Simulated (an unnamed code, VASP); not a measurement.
# The cost of calculations on Rb3InF6

The system is a crystal of composition Rb3InF6. A relaxation of cell and atoms at the r²SCAN+rVV10 level (10 atoms, 4×4×4 k mesh) needed 2.0 h in VASP, with 1 MPI rank on an AMD EPYC (Zen 3).

Starting cell: 10 atoms, space group Fm-3m, edges of 6.609 Å, angles of 60°, 20.41 Å³ per atom. Relaxation of cell and atoms, run with VASP 6.6.1. Settings: plane waves to 660 eV with PAW (F, In_d, Rb_sv); a 4×4×4 k mesh; no spin polarisation. r²SCAN+rVV10 took 2.0 h with 1 MPI rank on an AMD EPYC (Zen 3). Result: relaxed volume 20.07 Å³/atom, gap 5.92 eV.

The time of r²SCAN+rVV10 includes a first relaxation with PBE, which took 11 min.

Starting cell: 10 atoms, space group Fm-3m, edges of 6.614 Å, angles of 60°, 20.46 Å³ per atom. Relaxation of cell and atoms, computed with the unnamed code. Settings: plane waves to 420 eV with PAW; a 4×4×4 k mesh; no spin polarisation. PBE result: relaxed volume 21.58 Å³/atom, gap 5.13 eV.

Each step of the r²SCAN+rVV10 run was launched with `mpirun -np 1 vasp_std > vasp.out`.

Times are wall-clock times, each measured once on a host shared with other jobs, which makes it rough. Gaps are read on the k mesh, which can miss the band edges. The results hold for the settings shown, and need not be converged.
